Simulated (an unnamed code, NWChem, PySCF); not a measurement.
# The cost of calculations on SbH2Br

SbH2Br has 4 atoms, and is taken here as neutral and with spin multiplicity 1. A run at the CCSD(T)/def2-TZVPP level (126 basis functions) took 11 s in the unnamed code, on 4 threads of an Arm Neoverse V1, building on an earlier run.

Neighbour distances: Sb–Br 2.52 Å, Sb–H 1.71 Å. Single points, computed with the unnamed code. Settings: no search from other starts. Each one ran with 4 threads of an Arm Neoverse V1.

| Method | Basis | Energy (hartree) | Correlation energy (hartree) | HOMO–LUMO gap (eV) | Dipole (D) | Wall time | Notes |
| --- | --- | --- | --- | --- | --- | --- | --- |
| LDA | def2-TZVP (110 functions) | −2811.68787 | – | 3.64 | – | 0.40 s | core potential; started from an earlier run |
| PBE-D4 | def2-TZVP (110 functions) | −2815.24224 | – | 3.76 | 2.23 | 0.80 s | core potential; started from an earlier run; also forces |
| r²SCAN-D4 | def2-TZVP (110 functions) | −2815.71221 | – | 4.22 | – | 1.5 s | core potential; started from an earlier run |
| HF | STO-3G (47 functions) | −8797.22133 | – | 12.90 | – | 0.20 s |  |
| B3LYP-D4 | def2-TZVP (110 functions) | −2815.75382 | – | 5.21 | – | 0.90 s | core potential; started from an earlier run |
| r²SCANh-D4 | def2-TZVP (110 functions) | −2815.69881 | – | 4.90 | – | 1.7 s | core potential; started from an earlier run |
| ωB97M-V | def2-TZVP (110 functions) | −2815.44258 | – | 9.51 | – | 2.8 s | core potential; started from an earlier run |
| PBE-QIDH | def2-TZVP (110 functions) | −2814.82651 | – | – | – | 1.6 s | 13 frozen orbitals; core potential; started from an earlier run |
| MP2 | def2-TZVP (110 functions) | −2813.48589 | −0.61900 | – | – | 0.80 s | 13 frozen orbitals; core potential; started from an earlier run |
| RPA@PBE | def2-TZVP (110 functions) | −2813.73741 | −0.90535 | – | – | 1.4 s | 13 frozen orbitals; core potential; started from an earlier run |
| CCSD(T) | def2-TZVPP (126 functions) | −2813.52205 | −0.65472 | – | – | 11 s | 13 frozen orbitals; core potential; started from an earlier run |

No ratio to PBE-D4/def2-TZVP is drawn for the higher levels, since the runs differ in settings.

Another geometry was used too. Neighbour distances: Sb–Br 2.50 Å, Sb–H 1.71 Å. Single points, run with PySCF 2.14.0. Settings: STO-6G (47 functions). Each one ran with 1 thread of an Arm Neoverse V1.

| Method | Energy (hartree) | Correlation energy (hartree) | HOMO–LUMO gap (eV) | Dipole (D) | Notes |
| --- | --- | --- | --- | --- | --- |
| PBE | −8847.12292 | – | 4.18 | 1.59 |  |
| r²SCAN | −8848.43935 | – | 4.66 | 1.73 |  |
| PBE0 | −8847.62718 | – | 6.34 | 1.77 |  |
| B2PLYP | −8847.26004 | – | – | – | 27 frozen orbitals |
| MP2 | −8844.54453 | −0.03710 | – | – | 27 frozen orbitals |
| CISD | −8844.56127 | −0.05385 | – | – | 27 frozen orbitals |
| CCSD(T) | −8844.56340 | −0.05598 | – | – | 27 frozen orbitals |
| CCSDT | −8844.56352 | −0.05609 | – | – | 27 frozen orbitals |

CCSDT lies 0.12 millihartree below CCSD(T).

The geometry is the same as just above. Single points with forces, run with NWChem 7.3.0. Settings: core potential. Each run used 1 thread of an Intel Xeon Platinum 8488C (Sapphire Rapids).

| Method | Basis | Energy (hartree) | HOMO–LUMO gap (eV) | Dipole (D) |
| --- | --- | --- | --- | --- |
| BLYP | def2-TZVP (110 functions) | −2815.60532 | 3.77 | 2.35 |
| r²SCAN | def2-SVP (68 functions) | −2815.39215 | 4.23 | 2.47 |
| HF | def2-SVP (68 functions) | −2812.53565 | 11.32 | 2.86 |
| PBE0 | def2-TZVP (110 functions) | −2815.33923 | 5.71 | 2.41 |

The starting geometry is the same as just above. Geometry optimisations, computed with the unnamed code. Settings: def2-TZVP (110 functions); core potential.

| Method | Energy (hartree) | Correlation energy (hartree) | HOMO–LUMO gap (eV) | Dipole (D) | Wall time | Hardware | Notes |
| --- | --- | --- | --- | --- | --- | --- | --- |
| r²SCAN-D4 | −2815.71221 | – | 4.22 | 2.32 | 5.5 s | 4 threads, Arm Neoverse V1 | no search from other starts |
| MP2 | −2813.48631 | −0.61929 | – | – | 30 s | 1 thread, Intel Xeon Platinum 8375C (Ice Lake) |  |

No cost ratio is given, since the runs differ in hardware and settings.

The CCSD(T)/def2-TZVPP run was launched with `dft run in.yaml --threads 4 --pin off --events-out ev --progress --plain --max-ram 3916MiB`.

Times are wall-clock times, each measured once on a host shared with other jobs, which makes it rough. The unnamed code was a development build of December 2026, and later builds may differ in speed. Unless noted, its times include a search for a lower state from other starts. The results hold for the settings shown, and need not be converged.
